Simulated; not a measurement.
How long does r²SCAN take for CH5MoNO2S?

CH5MoNO2S has 11 atoms, and is taken here as neutral and with spin multiplicity 3, which need not be its ground state. A run at the r²SCAN-D4/def2-SVP level (130 basis functions) finished in 8.7 s, on 2 threads of an Arm Neoverse V1. Every run below took under a minute.

Neighbour distances include: Mo–S 2.17 Å, Mo–O 1.73 Å, Mo–N 1.74 Å, C–O 1.38 Å. No bond of normal length joins CH3MoNOS and H2O, which come within 2.50 Å. Single points, run with an electronic-structure code. Settings: unrestricted. Hardware for each run: 2 threads of an Arm Neoverse V1.

Method     Basis                     Energy (hartree)  Wall time  Notes
r²SCAN-D4  def2-SVP (130 functions)  −712.26653        8.7 s      no search from other starts; core potential
HF         STO-3G (61 functions)     −4570.88374       25 s

No ratio is drawn from the two times, since the runs differ in settings. ⟨S²⟩ of the unrestricted determinant reaches 3.03, against 2.00 for a pure spin state.

The r²SCAN-D4/def2-SVP run was launched with:
    dft run input.yaml --threads 2 --pin off --max-ram 6090MiB --events-out events.jsonl --progress --plain --runs-dir runs

Times are wall-clock times, each measured once on a shared host, where other jobs can slow it. The program was a development build of December 2026, and later builds may differ in speed. Unless noted, its times include a search for a lower state from other starts. The results hold for the settings shown, and need not be converged.
